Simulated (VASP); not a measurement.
# How long does HSE06 take for Li31O16?

The system is a supercell of composition Li31O16. A run at the HSE06 level (47 atoms, 1×1×1 k mesh) finished in 9.0 min in VASP, on one NVIDIA H100 GPU and 1 MPI rank on an AMD EPYC 7R13 (Zen 3). Every run below took under ten minutes.

Cell: 47 atoms, edges of 8.013 Å, angles of 109.5°, 8.43 Å³ per atom. Single point with forces, stress, populations and field gradients, computed with VASP 6.6.1. Settings: plane waves to 520 eV with PAW (Li_sv, O); a 1×1×1 k mesh; spin-polarised; total moment held. HSE06 (PRECFOCK = Fast) took 9.0 min on one NVIDIA H100 GPU and 1 MPI rank on an AMD EPYC 7R13 (Zen 3). Result: largest force 0.086 eV/Å, net moment 1.00 μB.

The time of HSE06 includes a first step with PBE, which took 75 s.

Another structure of this composition: 47 atoms, edges of 7.933 Å, angles of 109.5°, 8.18 Å³ per atom. Single point with forces, stress, populations and field gradients, run with VASP 6.6.1. Settings: plane waves to 520 eV with PAW (Li_sv, O); a 1×1×1 shifted k mesh; spin-polarised; total moment held. PBEsol took 3.6 min with 1 MPI rank on an AMD EPYC 9R45 (Zen 5). Result: largest force 0.131 eV/Å, net moment 1.00 μB.

Each step of the HSE06 run was launched with `mpirun -np 1 vasp_std > vasp.out`.

Each time is the wall time of a single run on a host shared with other jobs, which makes it rough. Other jobs may have used the GPU too. The 1×1×1 mesh is coarse, and a denser one would cost more. The results hold for the settings shown, and need not be converged.
